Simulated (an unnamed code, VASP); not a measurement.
# SnO2: results and run times by method

The system is a periodic cell of composition SnO2. A run at the B3LYP level (24 atoms, 1×1×1 shifted k mesh) took 14 s in the unnamed code, on 8 threads of an Arm Neoverse V2.

Cell: 24 atoms, space group P4_2/mnm, edges of 6.827, 6.827 and 6.476 Å, angles of 90°, 12.58 Å³ per atom. Single points with forces, run with the unnamed code. Settings: a 1×1×1 shifted k mesh; no spin polarisation.

| Method | Basis | Gap (eV) | Pressure (GPa) | Largest force (eV/Å) | Wall time | Hardware | Notes |
| --- | --- | --- | --- | --- | --- | --- | --- |
| LDA | PAW (an earlier set), 420 eV | 2.75 | −10.9 | 0.127 | 0.66 s | 8 threads, Arm Neoverse V2 | also stress |
| PBE | PAW (an earlier set), 420 eV | 2.88 | – | 0.020 | 0.61 s | 8 threads, Arm Neoverse V2 |  |
| r²SCAN | PAW (an earlier set), 500 eV | 3.51 | −7.7 | 0.050 | 1.3 s | 8 threads, Arm Neoverse V2 | also stress |
| B3LYP | PAW (an earlier set), 420 eV | 4.94 | – | 0.051 | 14 s | 8 threads, Arm Neoverse V2 |  |
| HSE06 | PAW (an earlier set), 420 eV | 4.68 | −9.0 | 0.122 | 17 s | 8 threads, Arm Neoverse V2 | also stress |
| HSE06 | PAW (an earlier set), 420 eV | 4.68 | −9.0 | 0.122 | 8.9 s | 1 × NVIDIA H100 + 2 threads, AMD EPYC 7R13 (Zen 3) | also stress |
| PBE0 | PAW (an earlier set), 420 eV | 5.45 | – | 0.121 | 10 s | 8 threads, Arm Neoverse V2 |  |

No ratio to PBE is drawn for the higher levels, since the runs differ in hardware or settings. The gap is 2.06 eV wider with B3LYP than with PBE.

The cell is the same as above. Single points with forces and stress, computed with VASP 6.6.1. Settings: plane waves to 520 eV with PAW (O, Sn_d); a 1×1×1 shifted k mesh; no spin polarisation.

| Method | Pressure (GPa) | Largest force (eV/Å) | Hardware | Notes |
| --- | --- | --- | --- | --- |
| PBE | 0.6 | 0.009 | 1 MPI rank, Intel Xeon Platinum 8488C (Sapphire Rapids) |  |
| r²SCAN | −6.6 | 0.015 | 1 MPI rank, Intel Xeon 6975P-C (Granite Rapids) |  |
| HSE06 | −9.0 | 0.102 | 1 MPI rank, Intel Xeon Platinum 8488C (Sapphire Rapids) | PRECFOCK = Fast; symmetry off; also fields on a grid |

The B3LYP run was launched with `dft run input.yaml --threads 8 --pin off --max-ram 19783MiB --backend cpu --events-out ev --progress --plain --runs-dir out`.

Each time is the wall time of a single run on a shared host, where other jobs can slow it. Other jobs may have used the GPU too. The unnamed code was a development build of December 2026, and later builds may differ in speed. Gaps are read on the k mesh, which can miss the band edges. The 1×1×1 mesh is coarse, and a denser one would cost more. The results hold for the settings shown, and need not be converged.
